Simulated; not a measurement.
# CH4ClNSeSi: results and run times by method

CH4ClNSeSi (SMILES Cl[Si]1([SeH])CN1) has 9 atoms, and is taken here as neutral and with spin multiplicity 1. A run at the CCSD(T)/def2-TZVPP level (250 basis functions) finished in 69 s, on 4 threads of an AMD EPYC 9R45 (Zen 5). Every run below took under five minutes.

Neighbour distances include: Si–Se 2.25 Å, Si–Cl 2.04 Å, Si–N 1.68 Å, Si–C 1.82 Å. Single points, computed with an electronic-structure code. Each run used 4 threads of an AMD EPYC 9R45 (Zen 5).

| Method | Basis | Energy (hartree) | Correlation energy (hartree) | HOMO–LUMO gap (eV) | Dipole (D) | Wall time | Notes |
| --- | --- | --- | --- | --- | --- | --- | --- |
| LDA | def2-TZVPP (250 functions) | −3239.75565 | – | 4.42 | – | 0.75 s |  |
| revPBE-D4 | def2-TZVPP (250 functions) | −3246.28403 | – | 4.52 | – | 1.1 s |  |
| B97M-V | def2-TZVPP (250 functions) | −3245.99292 | – | 5.10 | – | 3.5 s |  |
| r²SCAN-D4 | def2-TZVPP (250 functions) | −3246.51388 | – | 5.01 | 1.26 | 2.2 s | also forces |
| BHLYP-D4 | def2-TZVPP (250 functions) | −3246.56889 | – | 8.77 | – | 1.8 s |  |
| HSE06-D4 | def2-TZVPP (250 functions) | −3245.95668 | – | 5.89 | – | 1.9 s |  |
| PBE0-D4 | def2-TZVPP (250 functions) | −3245.97323 | – | 6.66 | – | 1.7 s |  |
| PBE-QIDH | def2-TZVPP (250 functions) | −3245.46543 | – | – | – | 3.0 s | 21 frozen orbitals |
| MP2 | def2-QZVPP (463 functions) | −3244.41802 | −1.31010 | – | – | 8.5 s | 21 frozen orbitals |
| RPA@PBE | def2-TZVPP (250 functions) | −3244.48421 | −1.51594 | – | – | 2.1 s | 21 frozen orbitals |
| CCSD(T) | def2-TZVPP (250 functions) | −3244.06714 | −1.03286 | – | – | 69 s | 21 frozen orbitals |

On like hardware and at like settings, PBE-QIDH/def2-TZVPP took about 2.8 times as long as revPBE-D4/def2-TZVPP, RPA@PBE/def2-TZVPP about 2.0 times and CCSD(T)/def2-TZVPP about 65 times. No ratio to revPBE-D4/def2-TZVPP is drawn for r²SCAN-D4/def2-TZVPP or MP2/def2-QZVPP, since the runs differ in settings.

The CCSD(T)/def2-TZVPP run was launched with `dft run in.yaml --threads 4 --pin off --events-out ev --progress --plain --max-ram 10444MiB`.

Each time is the wall time of a single run on a host shared with other jobs, which makes it rough. The program was a development build of December 2026, and later builds may differ in speed. Unless noted, its times include a search for a lower state from other starts. Results belong to these settings; their convergence is not shown here.
